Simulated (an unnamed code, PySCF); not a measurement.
# C3H10AlClO at 3 levels of theory: results, times and hardware

C3H10AlClO (SMILES CC[O+](C)[AlH2-][Cl]) has 16 atoms, and is taken here as neutral and with spin multiplicity 1. An NMR calculation at the PBE0/pcSseg-1 level (166 basis functions) needed 40 s in PySCF, on 1 thread of an Intel Xeon Platinum 8259CL (Cascade Lake).

Neighbour distances include: Al–Cl 2.04 Å, Al–O 1.90 Å, C–O 1.41 to 1.42 Å, C–C 1.52 Å. NMR calculations with fields on a grid, run with PySCF 2.14.0 (with in-house routines). Settings: pcSseg-1 (166 functions); density fitting. Hardware for each run: 1 thread of an Intel Xeon Platinum 8259CL (Cascade Lake).
- revPBE: 71 s; mean C shielding 135.7 ppm, mean H shielding 28.54 ppm, HOMO–LUMO gap 5.94 eV
- PBE0 (also field gradients): 40 s; mean C shielding 140.6 ppm, mean H shielding 28.53 ppm, HOMO–LUMO gap 7.99 eV

No cost ratio is given, since the runs differ in settings.

Another geometry was used too. Neighbour distances include: Al–Cl 2.05 Å, Al–O 1.92 Å, C–O 1.41 to 1.42 Å, C–C 1.52 Å. Single point, computed with the unnamed code. Settings: def2-SVP (142 functions); no search from other starts. r²SCAN-D4 result: energy −897.72105 hartree, HOMO–LUMO gap 6.73 eV.

The r²SCAN-D4/def2-SVP run was launched with `dft run input.yaml --threads 2 --pin off --max-ram 6090MiB --events-out events.jsonl --progress --plain --runs-dir runs`.

Each time is the wall time of a single run on a shared host, where other jobs can slow it. The unnamed code was a development build of December 2026. The results hold for the settings shown, and need not be converged.
